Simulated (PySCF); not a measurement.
Timings for CH7FGe2Se: BP86 and PBE0

CH7FGe2Se (SMILES [CH3][GeH2][Se][GeH2][F]) has 12 atoms, and is taken here as neutral and with spin multiplicity 1. A TDDFT calculation at the PBE0/def2-SVPD level (216 basis functions) took 40 s in PySCF, on 1 thread of an Arm Neoverse V1. Every run below took under a minute.

Neighbour distances include: Ge–Se 2.32 to 2.36 Å, Ge–F 1.75 Å, Ge–C 1.97 Å, Ge–H 1.51 to 1.52 Å. TDDFT calculations with polarisability, computed with PySCF 2.14.0 (with in-house routines). Settings: density fitting.

Method  Basis                      Lowest singlet excitation (eV)  HOMO–LUMO gap (eV)  Wall time  Hardware                   Notes
BP86    6-31G (113 functions)      4.64                            4.54                35 s       1 thread, Arm Neoverse N1  3 singlets and 2 triplets
PBE0    def2-SVPD (216 functions)  4.93                            6.28                40 s       1 thread, Arm Neoverse V1  6 singlets and 2 triplets

No ratio is drawn from the two times, since the runs differ in hardware and settings.

Times are wall-clock times, each measured once on a host shared with other jobs, which makes it rough. The results hold for the settings shown, and need not be converged.
